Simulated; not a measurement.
# Timings for Ga32P31: PBEsol and HSE06

The system is a supercell of composition Ga32P31 with a charge of −1 per cell. A run at the HSE06 level (63 atoms, 1×1×1 shifted k mesh) finished in 51 s, on one NVIDIA H100 GPU and 4 threads of an AMD EPYC 7R13 (Zen 3). Every run below took under a minute.

Cell: 63 atoms, edges of 10.877 Å, angles of 90°, 20.43 Å³ per atom. Single point with forces, populations and analysis of states, run with an electronic-structure code. Settings: plane waves to 420 eV with PAW; a 1×1×1 shifted k mesh; no spin polarisation; symmetry off. HSE06 took 51 s on one NVIDIA H100 GPU and 4 threads of an AMD EPYC 7R13 (Zen 3). Result: gap 1.49 eV, largest force 0.172 eV/Å.

Starting cell: 63 atoms, edges of 10.877 Å, angles of 90°, 20.43 Å³ per atom. Its atoms' positions may differ from those above. Relaxation of the atoms, run with an electronic-structure code. Further output: populations. Settings: plane waves to 420 eV with PAW; a 1×1×1 shifted k mesh; no spin polarisation; symmetry off. PBEsol took 32 s on one NVIDIA H100 GPU and 4 threads of an AMD EPYC 7R13 (Zen 3). Result: gap 0.96 eV.

The HSE06 run was launched with `dft run in.yaml --threads 4 --pin off --max-ram 42750MiB --runs-dir r --events-out ev --progress --plain --backend cuda --devices 0, --max-vram 37GiB`.

Each time is the wall time of a single run on a host shared with other jobs, which makes it rough. Other jobs may have used the GPU too. The program was a development build of December 2026, and later builds may differ in speed. Gaps lie between the cell's highest filled and lowest empty level on the k mesh. Results belong to these settings; their convergence is not shown here.
